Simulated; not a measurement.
C2H6ClLiSi: results and run times by method

C2H6ClLiSi has 11 atoms, and is taken here as neutral and with spin multiplicity 1. A run at the CCSD(T)/def2-SVP level (103 basis functions) needed 6.9 s, on 2 threads of an Arm Neoverse V1. Every run below took under ten seconds.

Neighbour distances include: Si–Cl 2.37 Å, Si–C 1.91 Å, Li–Cl 2.19 Å, Li–Si 2.41 Å. Single points, run with an electronic-structure code. Hardware for each run: 2 threads of an Arm Neoverse V1.

Method   Basis                       Energy (hartree)  Correlation energy (hartree)  Wall time  Notes
MP2      def2-TZVPP (249 functions)  −835.92493        −0.70900                      6.0 s      12 frozen orbitals
CCSD(T)  def2-SVP (103 functions)    −835.47052        −0.60161                      6.9 s      12 frozen orbitals

No cost ratio is given, since the runs differ in settings.

Another geometry was used too. Neighbour distances include: Si–Cl 2.59 Å, Si–C 1.93 Å, Li–Cl 2.14 Å, Li–Si 2.48 Å. Single point, computed with an electronic-structure code. Settings: def2-SVP (103 functions); no search from other starts. r²SCAN-D4 took 2.4 s on 2 threads of an Arm Neoverse V1. Result: energy −836.67849 hartree.

The CCSD(T)/def2-SVP run was launched with:
    dft run input.yaml --threads 2 --pin off --max-ram 4350MiB --events-out events.jsonl --progress --plain --runs-dir runs

Times are wall-clock times, each measured once on a shared host, where other jobs can slow it. The program was a development build of December 2026, and later builds may differ in speed. Unless noted, its times include a search for a lower state from other starts. Results belong to these settings; their convergence is not shown here.
